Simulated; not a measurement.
What r²SCAN and PBE0 cost for C4H3NOS

C4H3NOS (SMILES O=Cc1nccs1) has 10 atoms, and is taken here as neutral and with spin multiplicity 3, which need not be its ground state. A run at the PBE0/def2-SVPD level (174 basis functions) finished in 44 s, on 2 threads of an Arm Neoverse V2.

Neighbour distances include: C–S 1.72 to 1.75 Å, C–O 1.21 Å, C–N 1.31 to 1.36 Å, C–C 1.38 to 1.48 Å. Single point, computed with an electronic-structure code. Settings: def2-SVPD (174 functions); unrestricted. PBE0 took 44 s on 2 threads of an Arm Neoverse V2. Result: energy −681.49318 hartree.

Another geometry was used too. Neighbour distances include: C–S 1.71 to 1.76 Å, C–O 1.20 Å, C–N 1.30 to 1.34 Å, C–C 1.37 to 1.45 Å. Single point, computed with an electronic-structure code. Settings: def2-SVP (117 functions); unrestricted; no search from other starts. r²SCAN-D4 took 11 s on 2 threads of an Arm Neoverse V2. Result: energy −681.75809 hartree.

The PBE0/def2-SVPD run was launched with:
    dft run input.yaml --threads 2 --pin off --max-ram 5220MiB --events-out events.jsonl --progress --plain --runs-dir runs

Each time is the wall time of a single run on a host shared with other jobs, which makes it rough. The times of the program are those of a development build of December 2026. Unless noted, its times include a search for a lower state from other starts. Results belong to these settings; their convergence is not shown here.
